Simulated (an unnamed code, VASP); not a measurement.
# Cs3KSe2: PBEsol and r²SCAN

The system is a crystal of composition Cs3KSe2. A relaxation of cell and atoms at the r²SCAN+rVV10 level (6 atoms, 6×6×6 k mesh) needed 3.8 min in the unnamed code, on 2 threads of an Arm Neoverse V2.

Starting cell: 6 atoms, space group Immm, edges of 9.661 Å, angles of 149.7°, 140.6° and 50.5°, 47.88 Å³ per atom. Relaxation of cell and atoms, computed with the unnamed code. Settings: plane waves to 500 eV with PAW; a 6×6×6 k mesh; no spin polarisation. r²SCAN+rVV10 took 3.8 min on 2 threads of an Arm Neoverse V2. Result: relaxed volume 48.82 Å³/atom, gap 0.65 eV.

Starting cell: 6 atoms, space group Immm, edges of 8.768 Å, angles of 147.1°, 135.2° and 56.6°, 42.60 Å³ per atom. Relaxation of cell and atoms, computed with VASP 6.6.1. Settings: plane waves to 500 eV with PAW (Cs_sv, K_sv, Se); a 6×6×6 k mesh; no spin polarisation; PBEsol. Result: relaxed volume 42.86 Å³/atom, gap 0.74 eV.

The r²SCAN+rVV10 run was launched with `dft run input.yaml --threads 2 --pin off --max-ram 2211MiB --backend cpu --events-out ev --progress --plain --runs-dir out`.

Each time is the wall time of a single run on a host shared with other jobs, which makes it rough. The times of the unnamed code are those of a development build of December 2026. Gaps are read on the k mesh, which can miss the band edges. The results hold for the settings shown, and need not be converged.
